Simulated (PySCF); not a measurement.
# How long does B3LYP take for C2H2BF3O?

C2H2BF3O (SMILES FB(F)C1OC1F) has 9 atoms, and is taken here as neutral and with spin multiplicity 1. An NMR calculation at the B3LYP/pcSseg-2 level (280 basis functions) finished in 35 s in PySCF, on 1 thread of an Arm Neoverse V1. Every run below took under a minute.

Neighbour distances include: C–F 1.34 Å, B–F 1.32 Å, C–O 1.36 to 1.45 Å, C–C 1.47 Å. NMR calculations, computed with PySCF 2.14.0 (with in-house routines). Settings: pcSseg-2 (280 functions); density fitting. Each one ran with 1 thread of an Arm Neoverse V1.

| Method | Mean C shielding (ppm) | Mean H shielding (ppm) | HOMO–LUMO gap (eV) | Wall time |
| --- | --- | --- | --- | --- |
| B97-D | 110.2 | 27.52 | 5.62 | 44 s |
| OPBE | 116.2 | 27.37 | 5.61 | 46 s |
| B3LYP | 111.0 | 27.56 | 7.58 | 35 s |
| B97-2 | 116.9 | 27.58 | 7.83 | 35 s |
| WP04 | 102.2 | 27.75 | 7.13 | 36 s |

On like hardware and at like settings, B3LYP took about 0.80 times as long as B97-D. A ratio under one can come from fewer iterations or a quieter host.

Times are wall-clock times, each measured once on a shared host, where other jobs can slow it. Results belong to these settings; their convergence is not shown here.
